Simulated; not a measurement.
# LiGaNO: results and run times by method

LiGaNO (SMILES [Li][O+]=[N][Ga]) has 4 atoms, and is taken here with a charge of +1 and with spin multiplicity 3, which need not be its ground state. A run at the CCSD(T)/def2-TZVPP level (129 basis functions) finished in 1.7 min, on 1 thread of an Intel Xeon at 2.5 GHz (Skylake/Cascade Lake). Every run below took under five minutes.

Neighbour distances: Ga–N 2.11 Å, N–O 1.21 Å, Li–O 1.75 Å. Single points, computed with an electronic-structure code. Settings: unrestricted. Each one ran with 1 thread of an Intel Xeon at 2.5 GHz (Skylake/Cascade Lake).
- PBE0 (def2-TZVPD, 148 functions; also forces): 21 s; energy −2061.74747 hartree
- CCSD(T) (def2-TZVPP, 129 functions; 11 frozen orbitals): 1.7 min; energy −2060.51440 hartree, correlation energy −0.64369 hartree

No cost ratio is given, since the runs differ in settings.

Another geometry was used too. Neighbour distances: Ga–N 2.12 Å, N–O 1.25 Å, Li–O 1.68 Å. Single point, computed with an electronic-structure code. Settings: def2-SVP (69 functions); unrestricted; no search from other starts. r²SCAN-D4 took 6.9 s on 1 thread of an Intel Xeon at 2.5 GHz (Skylake/Cascade Lake). Result: energy −2061.67807 hartree.

The CCSD(T)/def2-TZVPP run was launched with `dft run input.yaml --threads 1 --pin off --max-ram 2610MiB --events-out events.jsonl --progress --plain --runs-dir runs`.

Each time is the wall time of a single run on a shared host, where other jobs can slow it. The times of the program are those of a development build of December 2026. Unless noted, its times include a search for a lower state from other starts. The results hold for the settings shown, and need not be converged.
